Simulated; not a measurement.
# The cost of calculations on C5H8AlN

C5H8AlN has 15 atoms, and is taken here as neutral and with spin multiplicity 1. A run at the CCSD(T)/def2-SVP level (142 basis functions) needed 84 s, on 2 threads of an AMD EPYC (Zen 3).

Neighbour distances include: Al–N 2.09 Å, Al–C 1.94 to 2.30 Å, C–N 1.20 Å, C–C 1.34 to 1.47 Å. Single points, computed with an electronic-structure code. Hardware for each run: 2 threads of an AMD EPYC (Zen 3).

| Method | Basis | Energy (hartree) | Correlation energy (hartree) | Wall time | Notes |
| --- | --- | --- | --- | --- | --- |
| MP2 | def2-TZVPP (340 functions) | −491.51917 | −1.09424 | 37 s | 11 frozen orbitals |
| CCSD(T) | def2-SVP (142 functions) | −491.05516 | −0.99663 | 84 s | 11 frozen orbitals |

No cost ratio is given, since the runs differ in settings.

The CCSD(T)/def2-SVP run was launched with `dft run input.yaml --threads 2 --pin off --max-ram 5220MiB --events-out events.jsonl --progress --plain --runs-dir runs`.

Times are wall-clock times, each measured once on a shared host, where other jobs can slow it. The times of the program are those of a development build of December 2026. Unless noted, its times include a search for a lower state from other starts. The results hold for the settings shown, and need not be converged.
